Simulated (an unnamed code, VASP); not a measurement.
# Ge8H4 at 2 levels of theory: results, times and hardware

The system is a slab of composition Ge8H4. A run at the HSE06 level (12 atoms, 4×3×1 k mesh) finished in 2.0 min in the unnamed code, on 7 threads of an Arm Neoverse V2.

Cell: 12 atoms, edges of 4.013, 5.676 and 21.520 Å, angles of 90°. Single point with forces, populations and analysis of states, computed with the unnamed code. Settings: plane waves to 420 eV with PAW; a 4×3×1 k mesh; no spin polarisation. HSE06 took 2.0 min on 7 threads of an Arm Neoverse V2. Result: gap 1.79 eV, largest force 0.193 eV/Å.

The cell is the same as above. Single point with forces and stress, computed with VASP 6.6.1. Settings: plane waves to 410 eV with PAW (Ge_d, H); a 6×4×1 k mesh; no spin polarisation; PBEsol. Result: gap 1.04 eV, largest force 0.018 eV/Å.

Each time is the wall time of a single run on a host shared with other jobs, which makes it rough. The times of the unnamed code are those of a development build of December 2026. Gaps lie between the cell's highest filled and lowest empty level on the k mesh. The results hold for the settings shown, and need not be converged.
